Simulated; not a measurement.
# CAlF3O: results and run times by method

CAlF3O has 6 atoms, and is taken here with a charge of +1 and with spin multiplicity 2. A run at the PBE0-D4/def2-TZVP level (192 basis functions) finished in 6.5 s, on 4 threads of an Intel Xeon at 2.6 GHz, building on an earlier run. Every run below took under ten seconds.

Neighbour distances: Al–F 1.66 Å, Al–C 2.17 Å, C–O 1.12 Å. Single points, computed with an electronic-structure code. Settings: def2-TZVP (192 functions); unrestricted; no search from other starts; started from an earlier run. Hardware for each run: 4 threads of an Intel Xeon at 2.6 GHz.

| Method | Energy (hartree) | Wall time |
| --- | --- | --- |
| PBE-D4 | −654.70912 | 3.7 s |
| r²SCAN-D4 | −655.03595 | 7.5 s |
| PBE0-D4 | −654.69271 | 6.5 s |

No ratio to PBE-D4 is drawn for r²SCAN-D4 or PBE0-D4, because of a start from an earlier run.

The PBE0-D4 run was launched with `dft run in.yaml --threads 4 --pin off --events-out ev --progress --plain --max-ram 3916MiB`.

Each time is the wall time of a single run on a shared host, where other jobs can slow it. The program was a development build of December 2026, and later builds may differ in speed. Results belong to these settings; their convergence is not shown here.
